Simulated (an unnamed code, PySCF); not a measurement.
What CCSD(T) cost for C5H7NO

C5H7NO (SMILES NC(=O)C1C=CC1) has 14 atoms, and is taken here as neutral and with spin multiplicity 1. A run at the CCSD(T)/def2-SVP level (133 basis functions) finished in 50 s in the unnamed code, on 2 threads of an Arm Neoverse V1.

Neighbour distances include: C–O 1.21 Å, C–N 1.35 Å, C–C 1.33 to 1.56 Å, N–H 1.00 to 1.01 Å. NMR calculations, computed with PySCF 2.14.0 (with in-house routines). Settings: pcSseg-1 (154 functions); density fitting. Each one ran with 1 thread of an Arm Neoverse V1.

Method  Mean C shielding (ppm)  Mean H shielding (ppm)  HOMO–LUMO gap (eV)  Notes
BP86    70.5                    27.15                   4.42
PBE0    74.4                    27.16                   7.00                also field gradients

Another geometry was used too. Neighbour distances include: C–O 1.22 Å, C–N 1.36 Å, C–C 1.35 to 1.58 Å, N–H 1.01 Å. Single points, run with the unnamed code. Each one ran with 2 threads of an Arm Neoverse V1.

Method   Basis                       Energy (hartree)  Correlation energy (hartree)  Wall time  Notes
MP2      def2-TZVPP (315 functions)  −324.05352        −1.24249                      20 s       7 frozen orbitals
CCSD(T)  def2-SVP (133 functions)    −323.54202        −1.09868                      50 s       7 frozen orbitals

No ratio is drawn from the two times, since the runs differ in settings.

Neighbour distances include: C–O 1.21 Å, C–N 1.35 Å, C–C 1.33 to 1.56 Å, N–H 1.00 to 1.01 Å. Single point, run with the unnamed code. Settings: def2-SVP (133 functions); no search from other starts. r²SCAN-D4 took 4.2 s on 2 threads of an Arm Neoverse V1. Result: energy −324.25641 hartree, HOMO–LUMO gap 4.84 eV.

The CCSD(T)/def2-SVP run was launched with:
    dft run input.yaml --threads 2 --pin off --max-ram 5220MiB --events-out events.jsonl --progress --plain --runs-dir runs

Each time is the wall time of a single run on a host shared with other jobs, which makes it rough. The unnamed code was a development build of December 2026, and later builds may differ in speed. Unless noted, its times include a search for a lower state from other starts. Results belong to these settings; their convergence is not shown here.
